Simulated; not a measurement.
# Timings for CH5AlNO: HF and r²SCAN

CH5AlNO (SMILES [NH2+]=[CH][AlH][OH]) has 9 atoms, and is taken here with a charge of +1 and with spin multiplicity 1. A run at the r²SCAN-D4/def2-SVP level (85 basis functions) needed 1.0 s, on 2 threads of an Arm Neoverse V2. Every run below took under ten seconds.

Neighbour distances include: Al–O 1.63 Å, Al–C 2.12 Å, C–N 1.27 Å, Al–H 1.50 Å. Single points, computed with an electronic-structure code. Each one ran with 2 threads of an Arm Neoverse V2.
- r²SCAN-D4 (def2-SVP, 85 functions; no search from other starts): 1.0 s; energy −412.97149 hartree
- HF (STO-3G, 29 functions): 0.08 s; energy −406.75724 hartree

No ratio is drawn from the two times, since the runs differ in settings.

The r²SCAN-D4/def2-SVP run was launched with `dft run input.yaml --threads 2 --pin off --max-ram 4350MiB --events-out events.jsonl --progress --plain --runs-dir runs`.

Each time is the wall time of a single run on a shared host, where other jobs can slow it. The times of the program are those of a development build of December 2026. Unless noted, its times include a search for a lower state from other starts. The results hold for the settings shown, and need not be converged.
